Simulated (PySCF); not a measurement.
The cost of calculations on C3H7O2

C3H7O2 (SMILES CCOC[O]) has 12 atoms, and is taken here as neutral and with spin multiplicity 2. A run at the M06-2X/def2-TZVP level (197 basis functions) took 46 s in PySCF, on 1 thread of an Arm Neoverse V2. Every run below took under a minute.

Neighbour distances: C–O 1.27 to 1.41 Å, C–C 1.53 Å, C–H 1.09 to 1.13 Å. Single points, computed with PySCF 2.14.0 (with in-house routines). Settings: unrestricted; density fitting. Hardware for each run: 1 thread of an Arm Neoverse V2.

Method  Basis                      Energy (hartree)  Dipole (D)  Wall time
M06     def2-SVP (105 functions)   −268.52782        0.82        7.1 s
M06-2X  def2-TZVP (197 functions)  −268.87800        0.73        46 s

No cost ratio is given, since the runs differ in settings.

Each time is the wall time of a single run on a shared host, where other jobs can slow it. Results belong to these settings; their convergence is not shown here.
